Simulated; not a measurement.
C12H14F2Zr: results and run times by method

C12H14F2Zr has 29 atoms, and is taken here with a charge of +1 and with spin multiplicity 2. A run at the PBE0-D4/def2-SVP level (297 basis functions) took 62 s, on 4 threads of an Arm Neoverse V1, building on an earlier run. Every run below took under five minutes.

Neighbour distances: Zr–F 1.93 Å, Zr–C 2.55 to 2.60 Å, C–C 1.41 to 1.49 Å, C–H 1.10 to 1.11 Å. Single points, computed with an electronic-structure code. Settings: def2-SVP (297 functions); unrestricted; no search from other starts; core potential; started from an earlier run. Hardware for each run: 4 threads of an Arm Neoverse V1.

Method   Energy (hartree)  Wall time
PBE-D4   −711.16366        18 s
PBE0-D4  −711.18319        62 s

No ratio is drawn from the two times, because of a start from an earlier run.

The PBE0-D4 run was launched with:
    dft run in.yaml --threads 4 --pin off --events-out ev --progress --plain --max-ram 6963MiB

Each time is the wall time of a single run on a host shared with other jobs, which makes it rough. The program was a development build of December 2026, and later builds may differ in speed. Results belong to these settings; their convergence is not shown here.
